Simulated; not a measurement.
# CsLaS2: results and run times by method

The system is a crystal of composition CsLaS2. A relaxation of cell and atoms at the r²SCAN+rVV10 level (8 atoms, 6×6×6 k mesh) needed 71 s, on 4 threads of an AMD EPYC 7B13 (Zen 3). Every run below took under five minutes.

Starting cell: 8 atoms, space group I4_1/amd, edges of 7.811 Å, angles of 132.7°, 132.7° and 69.1°, 31.56 Å³ per atom. Relaxation of cell and atoms, computed with an electronic-structure code. Settings: plane waves to 500 eV with PAW; a 6×6×6 k mesh; no spin polarisation. r²SCAN+rVV10 took 71 s on 4 threads of an AMD EPYC 7B13 (Zen 3). Result: relaxed volume 32.38 Å³/atom, gap 1.92 eV.

Starting cell: 8 atoms, edges of 7.751, 7.773 and 7.783 Å, angles of 132.3°, 132.5° and 69.7°, 31.38 Å³ per atom. Relaxation of cell and atoms, computed with an electronic-structure code. Further output: fields on a grid. Settings: plane waves to 420 eV with PAW; a 4×4×4 k mesh; no spin polarisation. PBEsol took 2.9 min on 4 threads of an AMD EPYC 7B13 (Zen 3). Result: relaxed volume 35.63 Å³/atom, gap 2.52 eV.

The r²SCAN+rVV10 run was launched with `dft run input.yaml --threads 4 --pin off --max-ram 4608MiB --backend cpu --events-out ev --progress --plain --runs-dir out`.

Each time is the wall time of a single run on a host shared with other jobs, which makes it rough. The times of the program are those of a development build of December 2026. Gaps are read on the k mesh, which can miss the band edges. The results hold for the settings shown, and need not be converged.
